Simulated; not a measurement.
# CH9AlSi2: results and run times by method

CH9AlSi2 (SMILES C[SiH2][SiH2][AlH2]) has 13 atoms, and is taken here as neutral and with spin multiplicity 1. A run at the CCSD(T)/def2-TZVPP level (283 basis functions) needed 2.0 min, on 4 threads of an Arm Neoverse V1. Every run below took under five minutes.

Neighbour distances include: Si–Si 2.35 Å, Al–Si 2.44 Å, Si–C 1.88 Å, Si–H 1.49 to 1.50 Å. Single points, run with an electronic-structure code. Each one ran with 4 threads of an Arm Neoverse V1.

| Method | Basis | Energy (hartree) | Correlation energy (hartree) | HOMO–LUMO gap (eV) | Dipole (D) | Wall time | Notes |
| --- | --- | --- | --- | --- | --- | --- | --- |
| PBE-D4 | def2-TZVPP (283 functions) | −864.45751 | – | 3.43 | 0.77 | 3.1 s | also forces |
| r²SCAN-D4 | def2-TZVPP (283 functions) | −864.85024 | – | 3.89 | 0.77 | 6.0 s | also forces |
| PBE0-D4 | def2-TZVPP (283 functions) | −864.55305 | – | 5.18 | – | 4.0 s |  |
| ωB97M-V | def2-TZVPP (283 functions) | −864.84755 | – | 8.72 | 0.69 | 15 s | also forces |
| ωB97X-V | def2-TZVPP (283 functions) | −864.81767 | – | 9.25 | – | 10 s |  |
| B2PLYP | def2-TZVPP (283 functions) | −864.54875 | – | – | – | 6.5 s | 16 frozen orbitals |
| MP2 | def2-QZVPP (537 functions) | −863.49913 | −0.55079 | – | – | 26 s | 16 frozen orbitals |
| CCSD(T) | def2-TZVPP (283 functions) | −863.53082 | −0.60924 | – | – | 2.0 min | 16 frozen orbitals |

On like hardware and at like settings, r²SCAN-D4/def2-TZVPP took about 2.0 times as long as PBE-D4/def2-TZVPP, and ωB97M-V/def2-TZVPP about 4.7 times. No ratio to PBE-D4/def2-TZVPP is drawn for the other higher levels, since the runs differ in settings.

The CCSD(T)/def2-TZVPP run was launched with `dft run in.yaml --threads 4 --pin off --events-out ev --progress --plain --max-ram 10444MiB`.

Times are wall-clock times, each measured once on a host shared with other jobs, which makes it rough. The program was a development build of December 2026, and later builds may differ in speed. Unless noted, its times include a search for a lower state from other starts. The results hold for the settings shown, and need not be converged.
